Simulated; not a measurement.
# C2H6AlFO: results and run times by method

C2H6AlFO (SMILES CC(F)[O][AlH2]) has 11 atoms, and is taken here as neutral and with spin multiplicity 1. A run at the CCSD(T)/def2-TZVPP level (250 basis functions) finished in 2.1 min, on 4 threads of an Arm Neoverse V2.

Neighbour distances include: Al–O 1.70 Å, C–F 1.39 Å, C–O 1.36 Å, C–C 1.51 Å. Single points, computed with an electronic-structure code. Each run used 4 threads of an Arm Neoverse V2.

| Method | Basis | Energy (hartree) | Correlation energy (hartree) | HOMO–LUMO gap (eV) | Dipole (D) | Wall time | Notes |
| --- | --- | --- | --- | --- | --- | --- | --- |
| LDA | def2-TZVPP (250 functions) | −494.49521 | – | 4.96 | – | 1.0 s |  |
| BLYP-D4 | def2-TZVPP (250 functions) | −497.43071 | – | 5.10 | – | 1.6 s |  |
| B97M-V | def2-TZVPP (250 functions) | −497.36646 | – | 5.60 | – | 7.5 s |  |
| r²SCAN-D4 | def2-TZVPP (250 functions) | −497.32316 | – | 5.74 | 1.14 | 4.0 s | also forces |
| HSE06-D4 | def2-TZVPP (250 functions) | −497.07212 | – | 6.49 | – | 2.5 s |  |
| PBE0-D4 | def2-TZVPP (250 functions) | −497.09106 | – | 7.26 | – | 2.1 s |  |
| ωB97X-V | def2-TZVPP (250 functions) | −497.35687 | – | 11.60 | – | 6.0 s |  |
| B2PLYP | def2-TZVPP (250 functions) | −497.18463 | – | – | – | 4.2 s | 9 frozen orbitals |
| MP2 | def2-QZVPP (478 functions) | −496.61145 | −0.97912 | – | – | 18 s | 9 frozen orbitals |
| RPA@PBE | def2-TZVPP (250 functions) | −497.02238 | −1.47198 | – | – | 4.0 s | 9 frozen orbitals |
| CCSD(T) | def2-TZVPP (250 functions) | −496.58903 | −0.97580 | – | – | 2.1 min | 9 frozen orbitals |

On like hardware and at like settings, B2PLYP/def2-TZVPP took about 4.2 times as long as LDA/def2-TZVPP, RPA@PBE/def2-TZVPP about 4.0 times and CCSD(T)/def2-TZVPP about 130 times. No ratio to LDA/def2-TZVPP is drawn for r²SCAN-D4/def2-TZVPP or MP2/def2-QZVPP, since the runs differ in settings.

Neighbour distances at the start include: Al–O 1.74 Å, C–F 1.41 Å, C–O 1.37 Å, C–C 1.52 Å. Geometry optimisations, computed with an electronic-structure code.

| Method | Basis | Energy (hartree) | Dipole (D) | Wall time | Hardware |
| --- | --- | --- | --- | --- | --- |
| r²SCAN-D4 | def2-SVP (104 functions) | −496.93104 | 1.06 | 49 s | 1 thread, Arm Neoverse V2 |
| PBE0-D4 | def2-TZVP (197 functions) | −497.08934 | 1.10 | 57 s | 4 threads, Arm Neoverse V2 |

No ratio is drawn from the two times, since the runs differ in hardware and settings.

The CCSD(T)/def2-TZVPP run was launched with `dft run in.yaml --threads 4 --pin off --events-out ev --progress --plain --max-ram 10444MiB`.

Times are wall-clock times, each measured once on a host shared with other jobs, which makes it rough. The program was a development build of December 2026, and later builds may differ in speed. Unless noted, its times include a search for a lower state from other starts. Results belong to these settings; their convergence is not shown here.
